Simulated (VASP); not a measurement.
# Sc2Al3As3 at 2 levels of theory: results, times and hardware

The system is a crystal of composition Sc2Al3As3. A run at the r²SCAN level (8 atoms, 6×6×6 k mesh) needed 7.2 min in VASP, with 1 MPI rank on an Intel Xeon. Every run below took under ten minutes.

Cell: 8 atoms, space group R32, edges of 5.389 Å, angles of 81.4°, 18.97 Å³ per atom. Single points with forces and stress, run with VASP 6.6.1. Settings: a 6×6×6 k mesh; no spin polarisation. Each one ran with 1 MPI rank on an Intel Xeon.

| Method | Basis | Gap (eV) | Pressure (GPa) | Largest force (eV/Å) | Wall time |
| --- | --- | --- | --- | --- | --- |
| PBE | PAW (Al, As, Sc_sv), 500 eV | none | 0.1 | 0.003 | 2.1 min |
| r²SCAN | PAW (Al, As, Sc_sv), 550 eV | none | −1.1 | 0.225 | 7.2 min |

No cost ratio is given, since the runs differ in settings. The time of r²SCAN includes a first step with PBE, which took 1.8 min.

Each step of the r²SCAN run was launched with `mpirun -np 1 vasp_std > vasp.out`.

Each time is the wall time of a single run on a host shared with other jobs, which makes it rough. The results hold for the settings shown, and need not be converged.
